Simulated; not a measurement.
W3Te5 at 3 levels of theory: results, times and hardware

W3Te5 has 8 atoms, and is taken here as neutral and with spin multiplicity 1. A run at the PBE0-D4/def2-TZVP level (370 basis functions) finished in 47 s, on 4 threads of an Arm Neoverse V1, building on an earlier run.

Neighbour distances: W–W 2.36 to 2.68 Å, W–Te 2.58 to 3.01 Å, Te–Te 2.83 Å. Single points, computed with an electronic-structure code. Settings: def2-TZVP (370 functions); no search from other starts; core potential; started from an earlier run. Each run used 4 threads of an Arm Neoverse V1.

Method     Energy (hartree)  HOMO–LUMO gap (eV)  Dipole (D)  Wall time  Notes
PBE-D4     −1541.92487       0.93                2.83        20 s       also forces
r²SCAN-D4  −1542.40802       1.11                –           39 s
PBE0-D4    −1541.80736       2.33                –           47 s

No ratio to PBE-D4 is drawn for r²SCAN-D4 or PBE0-D4, since the runs differ in settings.

The PBE0-D4 run was launched with:
    dft run in.yaml --threads 4 --pin off --events-out ev --progress --plain --max-ram 6963MiB

Each time is the wall time of a single run on a shared host, where other jobs can slow it. The times of the program are those of a development build of December 2026. Results belong to these settings; their convergence is not shown here.
